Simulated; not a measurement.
# Timings for C3H12HfSSi: PBE, PBE0 and more

C3H12HfSSi has 18 atoms, and is taken here as neutral and with spin multiplicity 3, which need not be its ground state. A run at the PBE0-D4/def2-TZVP level (279 basis functions) needed 64 s, on 4 threads of an Arm Neoverse V2.

Neighbour distances include: Hf–S 2.48 Å, Hf–Si 3.33 Å, Hf–C 2.21 to 2.22 Å, Si–S 2.15 Å. Single points, run with an electronic-structure code. Settings: def2-TZVP (279 functions); unrestricted; no search from other starts; core potential. Each one ran with 4 threads of an Arm Neoverse V2.
- PBE-D4 (started from an earlier run): 24 s; energy −856.76138 hartree
- r²SCAN-D4 (started from an earlier run): 57 s; energy −857.12275 hartree
- PBE0-D4: 64 s; energy −856.80120 hartree

No ratio to PBE-D4 is drawn for r²SCAN-D4 or PBE0-D4, because of different settings or a start from an earlier run.

The PBE0-D4 run was launched with `dft run in.yaml --threads 4 --pin off --events-out ev --progress --plain --max-ram 4787MiB`.

Each time is the wall time of a single run on a host shared with other jobs, which makes it rough. The times of the program are those of a development build of December 2026. The results hold for the settings shown, and need not be converged.
